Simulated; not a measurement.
# The cost of calculations on C10H15In

C10H15In has 26 atoms, and is taken here as neutral and with spin multiplicity 1. A run at the CCSD(T)/def2-SVP level (241 basis functions) needed 6.0 s, on one NVIDIA H100 GPU and 2 threads of an AMD EPYC 7R13 (Zen 3), building on an earlier run. Every run below took under ten seconds.

Neighbour distances: In–C 2.72 Å, C–C 1.44 to 1.50 Å, C–H 1.11 Å. Single points, run with an electronic-structure code. Settings: no search from other starts. Hardware for each run: one NVIDIA H100 GPU and 2 threads of an AMD EPYC 7R13 (Zen 3).

| Method | Basis | Energy (hartree) | Correlation energy (hartree) | HOMO–LUMO gap (eV) | Wall time | Notes |
| --- | --- | --- | --- | --- | --- | --- |
| PBE-D4 | def2-SVP (241 functions) | −579.49154 | – | 3.34 | 1.8 s | core potential; started from an earlier run |
| r²SCAN-D4 | def2-TZVP (450 functions) | −580.24708 | – | 3.64 | 2.8 s | density fitting; core potential; started from an earlier run |
| HF | STO-3G (92 functions) | −6065.65805 | – | 11.81 | 1.2 s |  |
| HSE06-D4 | def2-TZVP (450 functions) | −579.92936 | – | 4.05 | 2.2 s | density fitting; core potential; started from an earlier run |
| PBE0-D4 | def2-SVP (241 functions) | −579.54946 | – | 4.89 | 2.0 s | core potential; started from an earlier run |
| MP2 | def2-TZVP (450 functions) | −578.71704 | −1.94919 | – | 3.4 s | 14 frozen orbitals; core potential; started from an earlier run |
| RPA@PBE | def2-TZVP (450 functions) | −579.72060 | −3.05839 | – | 6.0 s | 14 frozen orbitals; core potential; started from an earlier run |
| CCSD(T) | def2-SVP (241 functions) | −577.99707 | −1.63704 | – | 6.0 s | 14 frozen orbitals; core potential; started from an earlier run |

No ratio to PBE-D4/def2-SVP is drawn for the higher levels, because of different settings or a start from an earlier run.

The CCSD(T)/def2-SVP run was launched with `dft run in.yaml --threads 2 --pin off --events-out ev --progress --plain --max-ram 22528MiB --backend cuda --devices 0, --max-vram 18GiB`.

Times are wall-clock times, each measured once on a shared host, where other jobs can slow it. Other jobs may have used the GPU too. The program was a development build of December 2026, and later builds may differ in speed. Results belong to these settings; their convergence is not shown here.
